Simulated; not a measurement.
# GaGe at 2 levels of theory: results, times and hardware

The system is a crystal of composition GaGe. A relaxation of cell and atoms at the r²SCAN level (2 atoms, 6×6×6 k mesh) finished in 9.1 s, on 1 thread of an Intel Xeon 6975P-C (Granite Rapids). Every run below took under ten seconds.

Starting cell: 2 atoms, space group Pm-3m, edges of 3.668 Å, angles of 90°, 24.68 Å³ per atom. Relaxations of cell and atoms, run with an electronic-structure code. Settings: a 6×6×6 k mesh; no spin polarisation.

| Method | Basis | Relaxed volume (Å³/atom) | Gap (eV) | Wall time | Hardware |
| --- | --- | --- | --- | --- | --- |
| PBE | PAW, 420 eV | 19.14 | none | 3.9 s | 1 thread, Intel Xeon Gold 6455B (Sapphire Rapids) |
| r²SCAN | PAW, 500 eV | 18.44 | none | 9.1 s | 1 thread, Intel Xeon 6975P-C (Granite Rapids) |

No cost ratio is given, since the runs differ in hardware and settings.

The r²SCAN run was launched with `dft run input.yaml --threads 1 --pin off --max-ram 2560MiB --backend cpu --events-out ev --progress --plain --runs-dir out`.

Each time is the wall time of a single run on a host shared with other jobs, which makes it rough. The times of the program are those of a development build of December 2026. The results hold for the settings shown, and need not be converged.
